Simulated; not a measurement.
# Timings for C2H4MgSi: PBE, CCSD(T) and more

C2H4MgSi has 8 atoms, and is taken here as neutral and with spin multiplicity 1. A run at the CCSD(T)/def2-TZVPP level (192 basis functions) finished in 1.9 min, on 2 threads of an Intel Xeon at 2.5 GHz. Every run below took under five minutes.

Neighbour distances include: Mg–Si 2.62 Å, Si–C 1.89 Å, C–C 1.34 Å, Si–H 1.54 Å. Single points, computed with an electronic-structure code. Settings: def2-TZVPP (192 functions). Hardware for each run: 2 threads of an Intel Xeon at 2.5 GHz.
- PBE-D4: 4.4 s; energy −567.77710 hartree
- r²SCAN-D4: 6.5 s; energy −568.03861 hartree
- B3LYP-D4: 7.0 s; energy −568.20745 hartree
- PBE0-D4: 7.0 s; energy −567.82479 hartree, HOMO–LUMO gap 2.84 eV
- ωB97M-V: 19 s; energy −568.07124 hartree
- CCSD(T) (8 frozen orbitals): 1.9 min; energy −567.26132 hartree, correlation energy −0.70929 hartree

At the same numerical settings on the same kind of machine, r²SCAN-D4 took about 1.5 times as long as PBE-D4, ωB97M-V about 4.2 times and CCSD(T) about 26 times.

The CCSD(T) run was launched with `dft run in.yaml --threads 2 --pin off --events-out ev --progress --plain --max-ram 4352MiB`.

Times are wall-clock times, each measured once on a shared host, where other jobs can slow it. The times of the program are those of a development build of December 2026. Unless noted, its times include a search for a lower state from other starts. The results hold for the settings shown, and need not be converged.
